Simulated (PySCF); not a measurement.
# C10H14 at 2 levels of theory: results, times and hardware

C10H14 (SMILES C=CC(C=C)=CCC=CC) has 24 atoms, and is taken here as neutral and with spin multiplicity 1. An NMR calculation at the PBE0/6-31G* level (168 basis functions) needed 80 s in PySCF, on 1 thread of an AMD EPYC. Every run below took under five minutes.

Neighbour distances: C–C 1.32 to 1.50 Å, C–H 1.08 to 1.10 Å. NMR calculations, computed with PySCF 2.14.0 (with in-house routines). Settings: 6-31G* (168 functions); density fitting. Each one ran with 1 thread of an AMD EPYC.

| Method | Mean C shielding (ppm) | Mean H shielding (ppm) | HOMO–LUMO gap (eV) | Wall time |
| --- | --- | --- | --- | --- |
| BLYP | 87.0 | 28.09 | 3.64 | 2.6 min |
| PBE0 | 91.7 | 27.92 | 5.55 | 80 s |

On like hardware and at like settings, PBE0 took about 0.51 times as long as BLYP. A ratio under one can come from fewer iterations or a quieter host.

Times are wall-clock times, each measured once on a shared host, where other jobs can slow it. The results hold for the settings shown, and need not be converged.
